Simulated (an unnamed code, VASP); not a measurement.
CdZn3S4: results and run times by method

The system is a crystal of composition CdZn3S4. A relaxation of cell and atoms at the r²SCAN+rVV10 level (8 atoms, 4×4×6 k mesh) needed 67 min in VASP, with 1 MPI rank on an Intel Xeon.

Starting cell: 8 atoms, space group Cmmm, edges of 6.277, 6.277 and 3.614 Å, angles of 90°, 90° and 109.4°, 16.79 Å³ per atom. Relaxation of cell and atoms, run with VASP 6.6.1. Settings: plane waves to 550 eV with PAW (Cd, S, Zn); a 4×4×6 k mesh; no spin polarisation. r²SCAN+rVV10 took 67 min with 1 MPI rank on an Intel Xeon. Result: relaxed volume 17.11 Å³/atom, gap 0.13 eV.

The time of r²SCAN+rVV10 includes a first relaxation with PBE, which took 17 min.

Starting cell: 8 atoms, space group P1, edges of 6.228, 6.137 and 3.685 Å, angles of 90.2°, 89.8° and 107.7°, 16.77 Å³ per atom. Relaxation of cell and atoms, computed with the unnamed code. Settings: plane waves to 420 eV with PAW; a 4×4×6 k mesh; no spin polarisation; PBEsol. Result: relaxed volume 20.48 Å³/atom, gap 1.64 eV.

Each step of the r²SCAN+rVV10 run was launched with:
    mpirun -np 1 vasp_std > vasp.out

Times are wall-clock times, each measured once on a host shared with other jobs, which makes it rough. The unnamed code was a development build of December 2026. Gaps are read on the k mesh, which can miss the band edges. The results hold for the settings shown, and need not be converged.
